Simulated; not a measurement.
# GeSi2H7 at 2 levels of theory: results, times and hardware

GeSi2H7 (SMILES [SiH2][SiH2][GeH3]) has 10 atoms, and is taken here as neutral and with spin multiplicity 2. A run at the r²SCAN-D4/def2-SVP level (103 basis functions) finished in 3.9 s, on 2 threads of an Arm Neoverse V2. Every run below took under ten seconds.

Neighbour distances: Ge–Si 2.35 Å, Si–Si 2.28 Å, Ge–H 1.50 to 1.51 Å, Si–H 1.47 Å. Single points, run with an electronic-structure code. Settings: unrestricted. Each run used 2 threads of an Arm Neoverse V2.

| Method | Basis | Energy (hartree) | Wall time | Notes |
| --- | --- | --- | --- | --- |
| r²SCAN-D4 | def2-SVP (103 functions) | −2659.63142 | 3.9 s | no search from other starts |
| HF | STO-3G (43 functions) | −2627.02187 | 0.26 s |  |

No cost ratio is given, since the runs differ in settings.

The r²SCAN-D4/def2-SVP run was launched with `dft run input.yaml --threads 2 --pin off --max-ram 4350MiB --events-out events.jsonl --progress --plain --runs-dir runs`.

Times are wall-clock times, each measured once on a shared host, where other jobs can slow it. The times of the program are those of a development build of December 2026. Unless noted, its times include a search for a lower state from other starts. The results hold for the settings shown, and need not be converged.
